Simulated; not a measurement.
What MP2 and CCSD(T) cost for CH3AlF2Se

CH3AlF2Se has 8 atoms, and is taken here as neutral and with spin multiplicity 1. A run at the CCSD(T)/def2-SVP level (107 basis functions) needed 12 s, on 2 threads of an Arm Neoverse V2. Every run below took under a minute.

Neighbour distances include: Al–Se 2.66 Å, C–Se 2.02 Å, Al–F 1.66 Å, Al–C 1.92 Å. Single points, run with an electronic-structure code. Each one ran with 2 threads of an Arm Neoverse V2.

Method   Basis                       Energy (hartree)  Correlation energy (hartree)  Wall time  Notes
MP2      def2-TZVPP (225 functions)  −2881.55849       −1.02692                      5.4 s      17 frozen orbitals
CCSD(T)  def2-SVP (107 functions)    −2880.69762       −0.85291                      12 s       17 frozen orbitals

No ratio is drawn from the two times, since the runs differ in settings.

The CCSD(T)/def2-SVP run was launched with:
    dft run input.yaml --threads 2 --pin off --max-ram 5220MiB --events-out events.jsonl --progress --plain --runs-dir runs

Times are wall-clock times, each measured once on a host shared with other jobs, which makes it rough. The program was a development build of December 2026, and later builds may differ in speed. Unless noted, its times include a search for a lower state from other starts. The results hold for the settings shown, and need not be converged.
